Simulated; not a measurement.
# How long does CCSD(T) take for BSiH2O?

BSiH2O has 5 atoms, and is taken here with a charge of −1 and with spin multiplicity 1. A run at the CCSD(T)/def2-TZVPPD level (159 basis functions) took 17 s, on 2 threads of an Arm Neoverse V2. Every run below took under a minute.

Neighbour distances: B–Si 1.77 Å, B–O 1.64 Å, O–H 0.97 Å. Single points, computed with an electronic-structure code. Settings: def2-TZVPPD (159 functions). Hardware for each run: 2 threads of an Arm Neoverse V2.
- PBE-D4: 1.7 s; energy −390.41774 hartree
- r²SCAN-D4: 3.5 s; energy −390.59130 hartree
- B3LYP-D4: 2.8 s; energy −390.70220 hartree
- PBE0-D4: 1.8 s; energy −390.43541 hartree, HOMO–LUMO gap 1.64 eV
- ωB97M-V: 6.5 s; energy −390.61169 hartree
- CCSD(T) (7 frozen orbitals): 17 s; energy −390.03285 hartree, correlation energy −0.53737 hartree

On like hardware and at like settings, r²SCAN-D4 took about 2.1 times as long as PBE-D4, ωB97M-V about 3.8 times and CCSD(T) about 10 times. The highest filled level lies above zero in at least one run, where the extra charge is then held only by the finite basis.

The CCSD(T) run was launched with `dft run in.yaml --threads 2 --pin off --events-out ev --progress --plain --max-ram 4352MiB`.

Each time is the wall time of a single run on a host shared with other jobs, which makes it rough. The times of the program are those of a development build of December 2026. Unless noted, its times include a search for a lower state from other starts. Results belong to these settings; their convergence is not shown here.
